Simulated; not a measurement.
# PtSe2 at 8 levels of theory: results, times and hardware

PtSe2 has 3 atoms, and is taken here as neutral and with spin multiplicity 5, which need not be its ground state. A run at the RPA@PBE/def2-TZVP level (136 basis functions) needed 3.9 s, on 4 threads of an Arm Neoverse V2, building on an earlier run. Every run below took under a minute.

Neighbour distances: Pt–Se 2.28 Å. Single points, run with an electronic-structure code. Settings: def2-TZVP (136 functions); unrestricted; no search from other starts; core potential; started from an earlier run. Each one ran with 4 threads of an Arm Neoverse V2.

| Method | Energy (hartree) | Correlation energy (hartree) | Wall time | Notes |
| --- | --- | --- | --- | --- |
| BLYP-D4 | −4922.54979 | – | 2.2 s |  |
| PBE-D4 | −4921.80797 | – | 2.3 s |  |
| r²SCAN-D4 | −4922.50351 | – | 6.0 s |  |
| B3LYP-D4 | −4922.57844 | – | 4.1 s |  |
| LC-ωPBE | −4921.79113 | – | 8.5 s |  |
| PBE0-D4 | −4921.88852 | – | 4.7 s |  |
| MP2 | −4919.06345 | −0.93791 | 11 s | 18 frozen orbitals |
| RPA@PBE | −4919.38908 | −1.34548 | 3.9 s | 18 frozen orbitals |

No ratio to PBE-D4 is drawn for the higher levels, because of a start from an earlier run.

The RPA@PBE run was launched with `dft run in.yaml --threads 4 --pin off --events-out ev --progress --plain --max-ram 3916MiB`.

Each time is the wall time of a single run on a host shared with other jobs, which makes it rough. The program was a development build of December 2026, and later builds may differ in speed. Results belong to these settings; their convergence is not shown here.
